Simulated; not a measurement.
# How long does r²SCAN take for BSiHCl2?

BSiHCl2 has 5 atoms, and is taken here as neutral and with spin multiplicity 1. A run at the r²SCAN-D4/def2-SVP level (73 basis functions) finished in 1.6 s, on 2 threads of an Intel Xeon Platinum 8259CL (Cascade Lake).

Neighbour distances: Si–Cl 2.30 Å, B–Cl 1.80 to 2.06 Å, B–Si 1.98 Å, B–H 1.18 Å. Single points, computed with an electronic-structure code. Each one ran with 2 threads of an Intel Xeon Platinum 8259CL (Cascade Lake).

| Method | Basis | Energy (hartree) | HOMO–LUMO gap (eV) | Wall time | Notes |
| --- | --- | --- | --- | --- | --- |
| r²SCAN-D4 | def2-SVP (73 functions) | −1234.84455 | 1.70 | 1.6 s | no search from other starts |
| HF | STO-3G (33 functions) | −1219.74709 | – | 0.22 s |  |

No ratio is drawn from the two times, since the runs differ in settings.

The r²SCAN-D4/def2-SVP run was launched with `dft run input.yaml --threads 2 --pin off --max-ram 4350MiB --events-out events.jsonl --progress --plain --runs-dir runs`.

Times are wall-clock times, each measured once on a host shared with other jobs, which makes it rough. The times of the program are those of a development build of December 2026. Unless noted, its times include a search for a lower state from other starts. The results hold for the settings shown, and need not be converged.
